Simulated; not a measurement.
# Timings for SiHSF: HF, CCSD(T) and more

SiHSF (SMILES F[SiH]=S) has 4 atoms, and is taken here as neutral and with spin multiplicity 1. A run at the CCSD(T)/def2-TZVPP level (129 basis functions) finished in 6.0 s, on 2 threads of an Arm Neoverse V2. Every run below took under a minute.

Neighbour distances: Si–S 1.92 Å, Si–F 1.58 Å, Si–H 1.47 Å. Single points, computed with an electronic-structure code. Hardware for each run: 2 threads of an Arm Neoverse V2.
- PBE0 (def2-TZVPD, 138 functions; also forces): 1.7 s; energy −787.91194 hartree, HOMO–LUMO gap 5.62 eV, dipole 2.19 D
- CCSD(T) (def2-TZVPP, 129 functions; 11 frozen orbitals): 6.0 s; energy −787.20098 hartree, correlation energy −0.57257 hartree

No cost ratio is given, since the runs differ in settings.

Neighbour distances at the start: Si–S 1.95 Å, Si–F 1.63 Å, Si–H 1.49 Å. Geometry optimisations, run with an electronic-structure code. Settings: def2-TZVP (111 functions).
- HF: 17 s on 1 thread of an Arm Neoverse N1; energy −786.62869 hartree, dipole 2.72 D
- MP2: 16 s on 1 thread of an Arm Neoverse V2; energy −787.14946 hartree, correlation energy −0.52166 hartree

No ratio is drawn from the two times, since the runs differ in hardware.

The CCSD(T)/def2-TZVPP run was launched with `dft run input.yaml --threads 2 --pin off --max-ram 4350MiB --events-out events.jsonl --progress --plain --runs-dir runs`.

Times are wall-clock times, each measured once on a host shared with other jobs, which makes it rough. The program was a development build of December 2026, and later builds may differ in speed. Unless noted, its times include a search for a lower state from other starts. The results hold for the settings shown, and need not be converged.
